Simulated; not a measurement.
# Timings for C4H7NS2: r²SCAN, CCSD(T) and more

C4H7NS2 (SMILES CSC(C#N)CS) has 14 atoms, and is taken here as neutral and with spin multiplicity 1. A run at the CCSD(T)/def2-SVP level (141 basis functions) finished in 23 s, on 4 threads of an Arm Neoverse V2. Every run below took under a minute.

Neighbour distances include: C–S 1.82 to 1.85 Å, C–N 1.17 Å, C–C 1.46 to 1.54 Å, S–H 1.36 Å. Single points, run with an electronic-structure code. Each run used 4 threads of an Arm Neoverse V2.

| Method | Basis | Energy (hartree) | Correlation energy (hartree) | Wall time | Notes |
| --- | --- | --- | --- | --- | --- |
| MP2 | def2-TZVPP (337 functions) | −1006.35074 | −1.21242 | 9.0 s | 15 frozen orbitals |
| CCSD(T) | def2-SVP (141 functions) | −1005.69856 | −1.07571 | 23 s | 15 frozen orbitals |

No cost ratio is given, since the runs differ in settings.

Another geometry was used too. Neighbour distances include: C–S 1.81 to 1.85 Å, C–N 1.14 Å, C–C 1.44 to 1.52 Å, S–H 1.33 Å. Single point, computed with an electronic-structure code. Settings: def2-SVP (141 functions); no search from other starts. r²SCAN-D4 took 1.9 s on 4 threads of an Arm Neoverse V2. Result: energy −1007.16130 hartree.

The CCSD(T)/def2-SVP run was launched with `dft run input.yaml --threads 4 --pin off --max-ram 7830MiB --events-out events.jsonl --progress --plain --runs-dir runs`.

Times are wall-clock times, each measured once on a shared host, where other jobs can slow it. The program was a development build of December 2026, and later builds may differ in speed. Unless noted, its times include a search for a lower state from other starts. Results belong to these settings; their convergence is not shown here.
